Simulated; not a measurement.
# C6H9ClO: results and run times by method

C6H9ClO (SMILES ClCC1CCC=CO1) has 17 atoms, and is taken here as neutral and with spin multiplicity 1. A run at the r²SCAN-D4/def2-SVP level (161 basis functions) needed 2.5 s, on 4 threads of an Arm Neoverse V1.

Neighbour distances: C–Cl 1.78 Å, C–O 1.36 to 1.41 Å, C–C 1.33 to 1.53 Å, C–H 1.08 to 1.10 Å. Single points, computed with an electronic-structure code. Hardware for each run: 4 threads of an Arm Neoverse V1.

| Method | Basis | Energy (hartree) | Wall time | Notes |
| --- | --- | --- | --- | --- |
| r²SCAN-D4 | def2-SVP (161 functions) | −768.87850 | 2.5 s | no search from other starts |
| HF | STO-3G (53 functions) | −758.09622 | 0.26 s |  |

No cost ratio is given, since the runs differ in settings.

The r²SCAN-D4/def2-SVP run was launched with `dft run input.yaml --threads 4 --pin off --max-ram 7830MiB --events-out events.jsonl --progress --plain --runs-dir runs`.

Times are wall-clock times, each measured once on a shared host, where other jobs can slow it. The times of the program are those of a development build of December 2026. Unless noted, its times include a search for a lower state from other starts. Results belong to these settings; their convergence is not shown here.
